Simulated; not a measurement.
# Timings for LiGaO2: PBE, r²SCAN and more

The system is a crystal of composition LiGaO2. A relaxation of cell and atoms at the r²SCAN level (16 atoms, 4×4×6 k mesh) took 2.1 min, on 8 threads of an Arm Neoverse N1. Every run below took under five minutes.

Starting cell: 16 atoms, space group Pna2_1, edges of 5.460, 6.436 and 5.084 Å, angles of 90°, 11.17 Å³ per atom. Relaxations of cell and atoms, computed with an electronic-structure code. Settings: a 4×4×6 k mesh; no spin polarisation. Each one ran with 8 threads of an Arm Neoverse N1.

| Method | Basis | Relaxed volume (Å³/atom) | Gap (eV) | Wall time |
| --- | --- | --- | --- | --- |
| LDA | PAW, 420 eV | 10.30 | 3.42 | 1.9 min |
| PBE-D3(BJ) | PAW, 420 eV | 10.81 | 3.29 | 96 s |
| r²SCAN | PAW, 500 eV | 10.72 | 3.97 | 2.1 min |

No ratio to PBE-D3(BJ) is drawn for r²SCAN, since the runs differ in settings.

The r²SCAN run was launched with `dft run input.yaml --threads 8 --pin off --max-ram 22528MiB --backend cpu --events-out ev --progress --plain --runs-dir out`.

Times are wall-clock times, each measured once on a shared host, where other jobs can slow it. The program was a development build of December 2026, and later builds may differ in speed. Gaps are read on the k mesh, which can miss the band edges. The results hold for the settings shown, and need not be converged.
